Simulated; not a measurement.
# C3H6OZn at 2 levels of theory: results, times and hardware

C3H6OZn has 11 atoms, and is taken here as neutral and with spin multiplicity 1. A run at the r²SCAN-D4/def2-SVP level (117 basis functions) took 2.8 s, on 2 threads of an Arm Neoverse V1. Every run below took under ten seconds.

Neighbour distances include: Zn–O 2.00 Å, Zn–C 2.13 to 2.16 Å, C–O 1.27 Å, C–C 1.40 to 1.53 Å. Single points, computed with an electronic-structure code. Each run used 2 threads of an Arm Neoverse V1.

| Method | Basis | Energy (hartree) | Wall time | Notes |
| --- | --- | --- | --- | --- |
| r²SCAN-D4 | def2-SVP (117 functions) | −1971.98596 | 2.8 s | no search from other starts |
| HF | STO-3G (44 functions) | −1946.67793 | 0.54 s |  |

No ratio is drawn from the two times, since the runs differ in settings.

The r²SCAN-D4/def2-SVP run was launched with `dft run input.yaml --threads 2 --pin off --max-ram 4350MiB --events-out events.jsonl --progress --plain --runs-dir runs`.

Times are wall-clock times, each measured once on a host shared with other jobs, which makes it rough. The program was a development build of December 2026, and later builds may differ in speed. Unless noted, its times include a search for a lower state from other starts. Results belong to these settings; their convergence is not shown here.
